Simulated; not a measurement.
What HF and r²SCAN cost for CH5AlNO

CH5AlNO has 9 atoms, and is taken here with a charge of +1 and with spin multiplicity 1. A run at the r²SCAN-D4/def2-SVP level (85 basis functions) needed 1.0 s, on 2 threads of an Arm Neoverse V2. Every run below took under ten seconds.

Neighbour distances include: Al–O 2.06 Å, Al–N 2.00 Å, Al–C 2.42 Å, C–O 1.33 Å. Single points, run with an electronic-structure code. Hardware for each run: 2 threads of an Arm Neoverse V2.

Method     Basis                    Energy (hartree)  Wall time  Notes
r²SCAN-D4  def2-SVP (85 functions)  −412.95127        1.0 s      no search from other starts
HF         STO-3G (29 functions)    −406.79695        0.10 s

No cost ratio is given, since the runs differ in settings.

The r²SCAN-D4/def2-SVP run was launched with:
    dft run input.yaml --threads 2 --pin off --max-ram 4350MiB --events-out events.jsonl --progress --plain --runs-dir runs

Times are wall-clock times, each measured once on a shared host, where other jobs can slow it. The times of the program are those of a development build of December 2026. Unless noted, its times include a search for a lower state from other starts. The results hold for the settings shown, and need not be converged.
